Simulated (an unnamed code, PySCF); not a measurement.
# What MP2 cost for CH4FGa

CH4FGa has 7 atoms, and is taken here with a charge of +1 and with spin multiplicity 2. A run at the MP2/x2c-TZVPPall level (166 basis functions) took 48 s in PySCF, on 1 thread of an Intel Xeon Platinum 8488C (Sapphire Rapids).

Neighbour distances: Ga–F 1.77 Å, Ga–C 1.97 Å, Ga–H 1.58 Å, C–H 1.09 to 1.10 Å. Single point, computed with the unnamed code. Settings: def2-TZVPD (167 functions); unrestricted; PBE0. Result: energy −2064.51803 hartree.

Another geometry was used too. Neighbour distances: Ga–F 1.77 Å, Ga–C 1.95 Å, Ga–H 1.56 Å, C–H 1.09 Å. Single point, computed with PySCF 2.14.0. Settings: x2c-TZVPPall (166 functions); unrestricted; sfX2C. MP2 (11 frozen orbitals) took 48 s on 1 thread of an Intel Xeon Platinum 8488C (Sapphire Rapids). Result: energy −2082.30171 hartree, correlation energy −0.63824 hartree.

The MP2/x2c-TZVPPall run was launched with `OMP_NUM_THREADS=1 python input.py`.

Each time is the wall time of a single run on a host shared with other jobs, which makes it rough. The results hold for the settings shown, and need not be converged.
